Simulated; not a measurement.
# Timings for CH5BBe: HF and r²SCAN

CH5BBe has 8 atoms, and is taken here as neutral and with spin multiplicity 1. A run at the r²SCAN-D4/def2-SVP level (62 basis functions) needed 2.7 s, on 1 thread of an AMD EPYC (Zen 3).

Neighbour distances include: B–C 1.37 Å, Be–C 1.69 Å, C–H 1.07 Å, B–H 1.15 Å. No bond of normal length joins CH3BBe, H and H, which come within 0.78 Å. Single points, run with an electronic-structure code. Each one ran with 1 thread of an AMD EPYC (Zen 3).

| Method | Basis | Energy (hartree) | Wall time | Notes |
| --- | --- | --- | --- | --- |
| r²SCAN-D4 | def2-SVP (62 functions) | −80.47892 | 2.7 s | no search from other starts |
| HF | STO-3G (20 functions) | −78.98561 | 0.37 s |  |

No cost ratio is given, since the runs differ in settings.

The r²SCAN-D4/def2-SVP run was launched with `dft run input.yaml --threads 1 --pin off --max-ram 2610MiB --events-out events.jsonl --progress --plain --runs-dir runs`.

Each time is the wall time of a single run on a shared host, where other jobs can slow it. The times of the program are those of a development build of December 2026. Unless noted, its times include a search for a lower state from other starts. Results belong to these settings; their convergence is not shown here.
